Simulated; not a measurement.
# What HF and r²SCAN cost for CH4InSi

CH4InSi (SMILES C=[SiH][InH]) has 7 atoms, and is taken here as neutral and with spin multiplicity 2. A run at the r²SCAN-D4/def2-SVP level (78 basis functions) finished in 4.8 s, on 1 thread of an Intel Xeon Platinum 8259CL (Cascade Lake). Every run below took under ten seconds.

Neighbour distances include: In–Si 2.83 Å, Si–C 1.81 Å, In–H 2.13 Å, Si–H 1.51 Å. Single points, computed with an electronic-structure code. Settings: unrestricted. Hardware for each run: 1 thread of an Intel Xeon Platinum 8259CL (Cascade Lake).
- r²SCAN-D4 (def2-SVP, 78 functions; no search from other starts; core potential): 4.8 s; energy −519.90423 hartree
- HF (STO-3G, 45 functions): 5.7 s; energy −6007.99697 hartree

No ratio is drawn from the two times, since the runs differ in settings. ⟨S²⟩ of the unrestricted determinant reaches 1.38, against 0.75 for a pure spin state.

The r²SCAN-D4/def2-SVP run was launched with `dft run input.yaml --threads 1 --pin off --max-ram 2610MiB --events-out events.jsonl --progress --plain --runs-dir runs`.

Each time is the wall time of a single run on a shared host, where other jobs can slow it. The program was a development build of December 2026, and later builds may differ in speed. Unless noted, its times include a search for a lower state from other starts. Results belong to these settings; their convergence is not shown here.
